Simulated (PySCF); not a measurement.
# Bi3 at 4 levels of theory: results, times and hardware

Bi3 has 3 atoms, and is taken here with a charge of +3 and with spin multiplicity 1. A run at the B3LYP level (78 basis functions) took 3.1 s in PySCF, on 2 threads of an Arm Neoverse V1, building on an earlier run.

Neighbour distances: Bi–Bi 2.91 Å. Single points with forces, computed with PySCF 2.14.0. Settings: Bi def2-SVP with ECP60 (78 functions); density fitting; started from an earlier run. Hardware for each run: 2 threads of an Arm Neoverse V1.
- revPBE: 15 s; energy −642.88355 hartree, HOMO–LUMO gap 0.76 eV
- TPSS: 4.5 s; energy −642.44772 hartree, HOMO–LUMO gap 0.78 eV
- r²SCAN: 4.5 s; energy −642.91495 hartree, HOMO–LUMO gap 0.84 eV
- B3LYP: 3.1 s; energy −642.84226 hartree, HOMO–LUMO gap 1.47 eV

No ratio to revPBE is drawn for TPSS, r²SCAN or B3LYP, because of a start from an earlier run.

The B3LYP run was launched with `OMP_NUM_THREADS=2 python run.py`.

Times are wall-clock times, each measured once on a host shared with other jobs, which makes it rough. The results hold for the settings shown, and need not be converged.
